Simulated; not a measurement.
# What PBE and HSE06 cost for In16As16H2S

The system is a slab of composition In16As16H2S. A run at the HSE06-D3(BJ) level (35 atoms, 2×2×1 k mesh) needed 17 min, on 8 threads of an AMD EPYC 9R45 (Zen 5).

Cell: 35 atoms, edges of 8.567, 12.116 and 21.925 Å, angles of 90°. Single points, run with an electronic-structure code. Settings: a 2×2×1 k mesh; no spin polarisation. Hardware for each run: 8 threads of an AMD EPYC 9R45 (Zen 5).
- PBE-D3(BJ) (plane waves to 420 eV with PAW; also forces): 10 s; gap 0.44 eV, largest force 1.136 eV/Å
- r²SCAN+rVV10 (plane waves to 500 eV with PAW; also forces): 1.9 min; gap 0.63 eV, largest force 1.362 eV/Å
- HSE06-D3(BJ) (plane waves to 420 eV with PAW): 17 min; gap 0.92 eV

No ratio to PBE-D3(BJ) is drawn for r²SCAN+rVV10 or HSE06-D3(BJ), since the runs differ in settings. From PBE-D3(BJ) to HSE06-D3(BJ) the gap goes from 0.44 to 0.92 eV. The forces show that the atoms are well away from equilibrium.

The HSE06-D3(BJ) run was launched with `dft run input.yaml --threads 8 --pin off --max-ram 15360MiB --backend cpu --events-out ev --progress --plain --runs-dir out`.

Times are wall-clock times, each measured once on a host shared with other jobs, which makes it rough. The program was a development build of December 2026, and later builds may differ in speed. Gaps lie between the cell's highest filled and lowest empty level on the k mesh. The results hold for the settings shown, and need not be converged.
